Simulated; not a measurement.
# Pt3H4 at 8 levels of theory: results, times and hardware

Pt3H4 has 7 atoms, and is taken here as neutral and with spin multiplicity 1. A run at the CCSD(T)/def2-TZVP level (144 basis functions) finished in 1.8 min, on 4 threads of an Arm Neoverse V1, building on an earlier run. Every run below took under five minutes.

Neighbour distances: Pt–Pt 2.46 to 2.69 Å, Pt–H 1.51 to 2.05 Å. Single points, run with an electronic-structure code. Settings: def2-TZVP (144 functions); no search from other starts; core potential; started from an earlier run. Hardware for each run: 4 threads of an Arm Neoverse V1.

| Method | Energy (hartree) | Correlation energy (hartree) | HOMO–LUMO gap (eV) | Dipole (D) | Wall time | Notes |
| --- | --- | --- | --- | --- | --- | --- |
| PBE-D4 | −360.61312 | – | 0.68 | – | 1.6 s |  |
| revPBE-D4 | −360.75412 | – | 0.71 | – | 1.6 s |  |
| r²SCAN-D4 | −360.62781 | – | 1.02 | 1.51 | 4.6 s | also forces |
| B3LYP-D4 | −360.59673 | – | 2.37 | – | 2.5 s |  |
| PBE0-D4 | −360.42772 | – | 2.86 | – | 2.3 s |  |
| ωB97M-V | −360.13379 | – | 7.07 | – | 11 s |  |
| RPA@PBE | −359.31557 | −1.88850 | – | – | 4.5 s | no frozen orbitals |
| CCSD(T) | −358.90739 | −1.38755 | – | – | 1.8 min | no frozen orbitals |

No ratio to PBE-D4 is drawn for the higher levels, because of different settings or a start from an earlier run.

The CCSD(T) run was launched with `dft run in.yaml --threads 4 --pin off --events-out ev --progress --plain --max-ram 3916MiB`.

Times are wall-clock times, each measured once on a host shared with other jobs, which makes it rough. The times of the program are those of a development build of December 2026. The results hold for the settings shown, and need not be converged.
